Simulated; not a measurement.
# C5H7BrS at 2 levels of theory: results, times and hardware

C5H7BrS (SMILES C=C(Br)SC1CC1) has 14 atoms, and is taken here as neutral and with spin multiplicity 1. A run at the r²SCAN-D4/def2-SVP level (155 basis functions) needed 2.5 s, on 4 threads of an Arm Neoverse V1.

Neighbour distances: C–Br 1.91 Å, C–S 1.77 to 1.80 Å, C–C 1.32 to 1.50 Å, C–H 1.08 Å. Single points, computed with an electronic-structure code. Each one ran with 4 threads of an Arm Neoverse V1.

| Method | Basis | Energy (hartree) | Wall time | Notes |
| --- | --- | --- | --- | --- |
| r²SCAN-D4 | def2-SVP (155 functions) | −3166.30115 | 2.5 s | no search from other starts |
| HF | STO-3G (59 functions) | −3128.87698 | 0.28 s |  |

No cost ratio is given, since the runs differ in settings.

The r²SCAN-D4/def2-SVP run was launched with `dft run input.yaml --threads 4 --pin off --max-ram 7830MiB --events-out events.jsonl --progress --plain --runs-dir runs`.

Times are wall-clock times, each measured once on a host shared with other jobs, which makes it rough. The times of the program are those of a development build of December 2026. Unless noted, its times include a search for a lower state from other starts. The results hold for the settings shown, and need not be converged.
